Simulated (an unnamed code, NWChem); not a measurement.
# What LDA and CCSD(T) cost for CH3FMoO2

CH3FMoO2 (SMILES [CH3][Mo](=[O])(=[O])[F]) has 8 atoms, and is taken here as neutral and with spin multiplicity 1. A run at the CCSD(T)/def2-TZVPP level (222 basis functions) finished in 3.4 min in the unnamed code, on 4 threads of an Arm Neoverse V1.

Neighbour distances: Mo–F 1.85 Å, Mo–O 1.67 Å, Mo–C 2.09 Å, C–H 1.09 Å. Single points, run with the unnamed code. Settings: core potential. Each one ran with 4 threads of an Arm Neoverse V1.

| Method | Basis | Energy (hartree) | Correlation energy (hartree) | HOMO–LUMO gap (eV) | Dipole (D) | Wall time | Notes |
| --- | --- | --- | --- | --- | --- | --- | --- |
| LDA | def2-TZVPP (222 functions) | −356.52830 | – | 4.08 | – | 1.1 s |  |
| BLYP-D4 | def2-TZVPP (222 functions) | −358.67182 | – | 4.09 | – | 2.1 s |  |
| B97M-V | def2-TZVPP (222 functions) | −358.62553 | – | 4.65 | – | 9.5 s |  |
| r²SCAN-D4 | def2-TZVPP (222 functions) | −358.61444 | – | 4.52 | 2.58 | 4.5 s | also forces |
| HSE06-D4 | def2-TZVPP (222 functions) | −358.36134 | – | 5.67 | – | 2.9 s |  |
| LC-ωPBE | def2-TZVPP (222 functions) | −358.51825 | – | 11.53 | – | 2.4 s |  |
| PBE0-D4 | def2-TZVPP (222 functions) | −358.37474 | – | 6.46 | – | 2.7 s |  |
| B2PLYP | def2-TZVPP (222 functions) | −358.43968 | – | – | – | 6.5 s | 4 frozen orbitals |
| MP2 | def2-QZVPP (399 functions) | −358.15996 | −1.64483 | – | – | 15 s | 4 frozen orbitals |
| RPA@PBE | def2-TZVPP (222 functions) | −358.57737 | −2.17062 | – | – | 6.0 s | 4 frozen orbitals |
| CCSD(T) | def2-TZVPP (222 functions) | −358.03011 | −1.53350 | – | – | 3.4 min | 4 frozen orbitals |

With matching settings and hardware, B2PLYP/def2-TZVPP took about 5.7 times as long as LDA/def2-TZVPP, RPA@PBE/def2-TZVPP about 5.2 times and CCSD(T)/def2-TZVPP about 180 times. No ratio to LDA/def2-TZVPP is drawn for r²SCAN-D4/def2-TZVPP or MP2/def2-QZVPP, since the runs differ in settings.

Neighbour distances: Mo–F 1.85 Å, Mo–O 1.67 Å, Mo–C 2.09 Å, C–H 1.09 Å. Single points with forces, run with NWChem 7.3.0. Settings: def2-SVP (102 functions); core potential. Each one ran with 1 thread of an Intel Xeon Platinum 8488C (Sapphire Rapids).

| Method | Energy (hartree) | HOMO–LUMO gap (eV) | Dipole (D) |
| --- | --- | --- | --- |
| SVWN5 | −356.16366 | 4.07 | 2.59 |
| HF | −356.09419 | – | 3.33 |
| PBE0 | −357.98847 | 6.46 | 2.67 |

The CCSD(T)/def2-TZVPP run was launched with `dft run in.yaml --threads 4 --pin off --events-out ev --progress --plain --max-ram 10444MiB`.

Each time is the wall time of a single run on a host shared with other jobs, which makes it rough. The unnamed code was a development build of December 2026, and later builds may differ in speed. Unless noted, its times include a search for a lower state from other starts. The results hold for the settings shown, and need not be converged.
